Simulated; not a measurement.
# The cost of calculations on C4H16Ga2Sb2

C4H16Ga2Sb2 has 24 atoms, and is taken here with a charge of +1 and with spin multiplicity 2. A run at the PBE0-D4/def2-SVP level (252 basis functions) needed 15 s, on 4 threads of an Arm Neoverse V2, building on an earlier run. Every run below took under a minute.

Neighbour distances: Ga–Sb 2.69 to 3.19 Å, Ga–C 1.95 to 1.96 Å, Sb–H 1.69 to 1.70 Å, C–H 1.10 Å. Single points, computed with an electronic-structure code. Settings: def2-SVP (252 functions); unrestricted; no search from other starts; core potential; started from an earlier run. Hardware for each run: 4 threads of an Arm Neoverse V2.

| Method | Energy (hartree) | Wall time |
| --- | --- | --- |
| PBE-D4 | −4490.60223 | 8.5 s |
| PBE0-D4 | −4490.74939 | 15 s |

No cost ratio is given, because of a start from an earlier run.

The PBE0-D4 run was launched with `dft run in.yaml --threads 4 --pin off --events-out ev --progress --plain --max-ram 6963MiB`.

Each time is the wall time of a single run on a host shared with other jobs, which makes it rough. The program was a development build of December 2026, and later builds may differ in speed. The results hold for the settings shown, and need not be converged.
